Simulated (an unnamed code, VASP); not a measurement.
# How long does HSE06 take for In3Sb2As?

The system is a crystal of composition In3Sb2As. A run at the HSE06 level (6 atoms, 6×6×2 k mesh) needed 5.4 min in the unnamed code, on 4 threads of an AMD EPYC 7R43 (Zen 3).

Cell: 6 atoms, space group P3m1, edges of 4.536, 4.536 and 11.105 Å, angles of 90°, 90° and 120°, 32.98 Å³ per atom. Single points with forces, stress and bands on a path, run with the unnamed code. Settings: a 6×6×2 k mesh; no spin polarisation. Each one ran with 4 threads of an AMD EPYC 7R43 (Zen 3).
- PBE (plane waves to 420 eV with PAW): 16 s; no gap, pressure 1.6 GPa, largest force 0.049 eV/Å
- r²SCAN (plane waves to 500 eV with PAW): 13 s; no gap, pressure 0.0 GPa, largest force 0.001 eV/Å
- HSE06 (plane waves to 420 eV with PAW): 5.4 min; no gap, pressure −0.1 GPa, largest force 0.021 eV/Å

No ratio to PBE is drawn for r²SCAN or HSE06, since the runs differ in settings.

Starting cell: 6 atoms, space group P3m1, edges of 4.593, 4.593 and 11.237 Å, angles of 90°, 90° and 120°, 34.21 Å³ per atom. Relaxation of cell and atoms, run with VASP 6.6.1. Settings: plane waves to 600 eV with PAW (As, In_d, Sb); a 6×6×2 k mesh; no spin polarisation. r²SCAN result: relaxed volume 33.00 Å³/atom, no gap.

The HSE06 run was launched with `dft run input.yaml --threads 4 --pin off --max-ram 6451MiB --backend cpu --events-out ev --progress --plain --runs-dir out`.

Each time is the wall time of a single run on a shared host, where other jobs can slow it. The unnamed code was a development build of December 2026, and later builds may differ in speed. Results belong to these settings; their convergence is not shown here.
